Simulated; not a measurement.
# What PBE and PBE-QIDH cost for C6H17InO

C6H17InO has 25 atoms, and is taken here with a charge of −1 and with spin multiplicity 2. A run at the PBE-QIDH/def2-TZVP level (369 basis functions) needed 23 s, on 4 threads of an Intel Xeon 6975P-C (Granite Rapids), building on an earlier run. Every run below took under a minute.

Neighbour distances include: In–O 2.48 Å, In–C 2.21 to 2.23 Å, C–C 1.53 Å, O–H 0.98 Å. Single points, computed with an electronic-structure code. Settings: def2-TZVP (369 functions); unrestricted; no search from other starts; core potential. Hardware for each run: 4 threads of an Intel Xeon 6975P-C (Granite Rapids).
- PBE-D4 (started from an earlier run): 7.5 s; energy −503.90186 hartree
- PBE0-D4: 24 s; energy −503.93695 hartree
- PBE-QIDH (11 frozen orbitals; started from an earlier run): 23 s; energy −503.65301 hartree

No ratio to PBE-D4 is drawn for PBE0-D4 or PBE-QIDH, because of different settings or a start from an earlier run. The highest filled level lies above zero in at least one run, where the extra charge is then held only by the finite basis.

The PBE-QIDH run was launched with `dft run in.yaml --threads 4 --pin off --events-out ev --progress --plain --max-ram 6963MiB`.

Times are wall-clock times, each measured once on a host shared with other jobs, which makes it rough. The times of the program are those of a development build of December 2026. Results belong to these settings; their convergence is not shown here.
